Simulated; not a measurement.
# The cost of calculations on CHAlSi

CHAlSi has 4 atoms, and is taken here as neutral and with spin multiplicity 3, which need not be its ground state. A run at the CCSDT(Q)/cc-pVTZ level (112 basis functions) took 49 s, on one NVIDIA H100 GPU and 2 threads of an AMD EPYC 7R13 (Zen 3). Every run below took under a minute.

Neighbour distances: Al–Si 2.24 Å, Si–C 1.72 Å, Al–H 1.57 Å. Single points, computed with an electronic-structure code. Settings: cc-pVTZ (112 functions).

| Method | Energy (hartree) | Correlation energy (hartree) | Wall time | Hardware | Notes |
| --- | --- | --- | --- | --- | --- |
| PBE | −570.05200 | – | 4.4 s | 1 × NVIDIA H100 + 2 threads, AMD EPYC 7R13 (Zen 3) | unrestricted |
| r²SCAN | −570.30781 | – | 6.0 s | 1 × NVIDIA H100 + 2 threads, AMD EPYC 7R13 (Zen 3) | unrestricted |
| HF | −569.09253 | – | 18 s | 1 thread, AMD EPYC 7R13 (Zen 3) | unrestricted |
| B3LYP | −570.41752 | – | 2.4 s | 1 × NVIDIA H100 + 2 threads, AMD EPYC 7R13 (Zen 3) | unrestricted |
| PBE0 | −570.09146 | – | 1.9 s | 1 × NVIDIA H100 + 2 threads, AMD EPYC 7R13 (Zen 3) | unrestricted |
| ωB97M-V | −570.31335 | – | 4.2 s | 1 × NVIDIA H100 + 2 threads, AMD EPYC 7R13 (Zen 3) | unrestricted |
| B2PLYP | −570.09984 | – | 4.5 s | 1 × NVIDIA H100 + 2 threads, AMD EPYC 7R13 (Zen 3) | 11 frozen orbitals; unrestricted |
| RPA@PBE | −569.58204 | −0.56690 | 4.1 s | 1 × NVIDIA H100 + 2 threads, AMD EPYC 7R13 (Zen 3) | 11 frozen orbitals; unrestricted |
| CCSD(T) | −569.40666 | −0.35203 | 12 s | 1 × NVIDIA H100 + 2 threads, AMD EPYC 7R13 (Zen 3) | 11 frozen orbitals; restricted open-shell |
| CCSDT(Q) | −569.41728 | −0.36265 | 49 s | 1 × NVIDIA H100 + 2 threads, AMD EPYC 7R13 (Zen 3) | 11 frozen orbitals; restricted open-shell |

No ratio to PBE is drawn for the higher levels, because of different settings or searches for a lower state. ⟨S²⟩ of the unrestricted determinant reaches 3.13, against 2.00 for a pure spin state. CCSDT(Q) lies 10.62 millihartree below CCSD(T). The T1 diagnostic reaches 0.057, so coupled cluster is less dependable here than usual.

The CCSDT(Q) run was launched with `dft run in.yaml --threads 2 --pin off --events-out ev --progress --plain --max-ram 16896MiB --backend cuda --devices 0, --max-vram 18GiB`.

Each time is the wall time of a single run on a shared host, where other jobs can slow it. Other jobs may have used the GPU too. The times of the program are those of a development build of December 2026. Unless noted, its times include a search for a lower state from other starts. The results hold for the settings shown, and need not be converged.
